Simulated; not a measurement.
Timings for Si2H3OCl: PBE, CCSD(T) and more

Si2H3OCl has 7 atoms, and is taken here as neutral and with spin multiplicity 1. A run at the CCSD(T)/def2-TZVPP level (199 basis functions) finished in 80 s, on 2 threads of an Arm Neoverse V2.

Neighbour distances: Si–Cl 2.10 Å, Si–O 1.59 to 1.69 Å, Si–H 1.48 to 1.50 Å. Single points, run with an electronic-structure code. Settings: def2-TZVPP (199 functions). Each one ran with 2 threads of an Arm Neoverse V2.

Method     Energy (hartree)  Correlation energy (hartree)  HOMO–LUMO gap (eV)  Wall time  Notes
PBE-D4     −1115.74545       –                             –                   4.8 s
r²SCAN-D4  −1116.18363       –                             –                   12 s
B3LYP-D4   −1116.36984       –                             –                   3.7 s
PBE0-D4    −1115.82108       –                             1.90                4.4 s
ωB97M-V    −1116.19646       –                             –                   12 s
CCSD(T)    −1114.79490       −0.76523                      –                   80 s       16 frozen orbitals

With matching settings and hardware, r²SCAN-D4 took about 2.4 times as long as PBE-D4, ωB97M-V about 2.5 times and CCSD(T) about 17 times. The T1 diagnostic reaches 0.064, so coupled cluster is less dependable here than usual.

The CCSD(T) run was launched with:
    dft run in.yaml --threads 2 --pin off --events-out ev --progress --plain --max-ram 4352MiB

Times are wall-clock times, each measured once on a host shared with other jobs, which makes it rough. The times of the program are those of a development build of December 2026. Unless noted, its times include a search for a lower state from other starts. The results hold for the settings shown, and need not be converged.
